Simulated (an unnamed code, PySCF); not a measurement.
# How long does PBE0 take for C3H5F3SSi?

C3H5F3SSi (SMILES CC(=S)[SiH2]C(F)(F)F) has 13 atoms, and is taken here as neutral and with spin multiplicity 1. An NMR calculation at the PBE0/pcSseg-1 level (175 basis functions) finished in 46 s in PySCF, on 1 thread of an Arm Neoverse N1.

Neighbour distances include: C–S 1.63 Å, Si–C 1.89 to 1.94 Å, C–F 1.34 to 1.35 Å, C–C 1.49 Å. NMR calculations, run with PySCF 2.14.0 (with in-house routines). Settings: pcSseg-1 (175 functions); density fitting. Each one ran with 1 thread of an Arm Neoverse N1.

| Method | Mean C shielding (ppm) | Mean H shielding (ppm) | HOMO–LUMO gap (eV) | Wall time | Notes |
| --- | --- | --- | --- | --- | --- |
| KT3 | 26.4 | 27.47 | 1.95 | 47 s |  |
| PBE0 | 14.4 | 27.18 | 4.00 | 46 s | continuum solvent, chloroform; also field gradients and a triplet excitation |

No ratio is drawn from the two times, since the runs differ in settings.

Another geometry was used too. Neighbour distances include: C–S 1.63 Å, Si–C 1.90 to 1.95 Å, C–F 1.35 Å, C–C 1.48 Å. Single point, run with the unnamed code. Settings: def2-SVP (145 functions); no search from other starts. r²SCAN-D4 result: energy −1103.74515 hartree.

The r²SCAN-D4/def2-SVP run was launched with `dft run input.yaml --threads 4 --pin off --max-ram 7830MiB --events-out events.jsonl --progress --plain --runs-dir runs`.

Times are wall-clock times, each measured once on a host shared with other jobs, which makes it rough. Results belong to these settings; their convergence is not shown here.
